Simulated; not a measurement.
# C4H10Cl3HfN: results and run times by method

C4H10Cl3HfN has 19 atoms, and is taken here as neutral and with spin multiplicity 1. A run at the CCSD(T)/def2-SVP level (206 basis functions) finished in 4.8 s, on one NVIDIA H100 GPU and 4 threads of an AMD EPYC 7R13 (Zen 3). Every run below took under a minute.

Neighbour distances include: Hf–Cl 2.34 to 2.35 Å, Hf–N 2.00 Å, Hf–C 3.01 to 3.10 Å, C–N 1.45 to 1.46 Å. Single points, run with an electronic-structure code. Settings: core potential. Each run used one NVIDIA H100 GPU and 4 threads of an AMD EPYC 7R13 (Zen 3).

| Method | Basis | Energy (hartree) | Correlation energy (hartree) | HOMO–LUMO gap (eV) | Dipole (D) | Wall time | Notes |
| --- | --- | --- | --- | --- | --- | --- | --- |
| LDA | def2-TZVPP (477 functions) | −1635.72204 | – | 3.47 | – | 1.9 s |  |
| BLYP-D4 | def2-TZVPP (477 functions) | −1642.12704 | – | 3.60 | – | 1.9 s |  |
| B97M-V | def2-TZVPP (477 functions) | −1641.89088 | – | 4.15 | – | 5.5 s |  |
| r²SCAN-D4 | def2-TZVPP (477 functions) | −1642.04902 | – | 4.01 | 3.79 | 3.1 s | also forces |
| BHLYP-D4 | def2-TZVPP (477 functions) | −1642.02394 | – | 7.91 | – | 5.5 s |  |
| HSE06-D4 | def2-TZVPP (477 functions) | −1641.48902 | – | 4.92 | – | 5.5 s |  |
| PBE0-D4 | def2-TZVPP (477 functions) | −1641.52710 | – | 5.70 | – | 2.7 s |  |
| B2PLYP | def2-TZVPP (477 functions) | −1641.54921 | – | – | – | 3.5 s | 20 frozen orbitals |
| MP2 | def2-TZVPP (477 functions) | −1639.94453 | −1.80478 | – | – | 7.5 s | 20 frozen orbitals |
| RPA@PBE | def2-TZVPP (477 functions) | −1640.93300 | −2.90814 | – | – | 15 s | 20 frozen orbitals |
| CCSD(T) | def2-SVP (206 functions) | −1638.92238 | −1.50067 | – | – | 4.8 s | 20 frozen orbitals |

No ratio to LDA/def2-TZVPP is drawn for the higher levels, because of different settings or a GPU on a shared host. A busy host probably lengthened several of these runs.

The CCSD(T)/def2-SVP run was launched with `dft run in.yaml --threads 4 --pin off --events-out ev --progress --plain --max-ram 46080MiB --backend cuda --devices 0, --max-vram 37GiB`.

Each time is the wall time of a single run on a host shared with other jobs, which makes it rough. Other jobs may have used the GPU too. The times of the program are those of a development build of December 2026. Unless noted, its times include a search for a lower state from other starts. The results hold for the settings shown, and need not be converged.
